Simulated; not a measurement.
RbBaCl3 at 3 levels of theory: results, times and hardware

The system is a crystal of composition RbBaCl3. A run at the HSE06 level (5 atoms, 4×4×4 k mesh) needed 3.9 min, on 4 threads of an Intel Xeon at 2.5 GHz (Skylake/Cascade Lake). Every run below took under five minutes.

Cell: 5 atoms, space group Pm-3m, edges of 5.976 Å, angles of 90°, 42.68 Å³ per atom. Single points with forces, stress and bands on a path, run with an electronic-structure code. Settings: a 4×4×4 k mesh; no spin polarisation.

Method  Basis        Gap (eV)  Pressure (GPa)  Wall time  Hardware                                                 Notes
PBE     PAW, 420 eV  4.39      0.3             2.5 s      2 threads, Arm Neoverse V2
r²SCAN  PAW, 500 eV  5.08      0.0             8.1 s      4 threads, Intel Xeon at 2.5 GHz (Skylake/Cascade Lake)  also fields on a grid
HSE06   PAW, 420 eV  5.63      0.1             3.9 min    4 threads, Intel Xeon at 2.5 GHz (Skylake/Cascade Lake)

No ratio to PBE is drawn for r²SCAN or HSE06, since the runs differ in hardware or settings. From PBE to HSE06 the gap goes from 4.39 to 5.63 eV.

The HSE06 run was launched with:
    dft run input.yaml --threads 4 --pin off --max-ram 4608MiB --backend cpu --events-out ev --progress --plain --runs-dir out

Each time is the wall time of a single run on a shared host, where other jobs can slow it. The program was a development build of December 2026, and later builds may differ in speed. Gaps are read on the k mesh, which can miss the band edges. The results hold for the settings shown, and need not be converged.
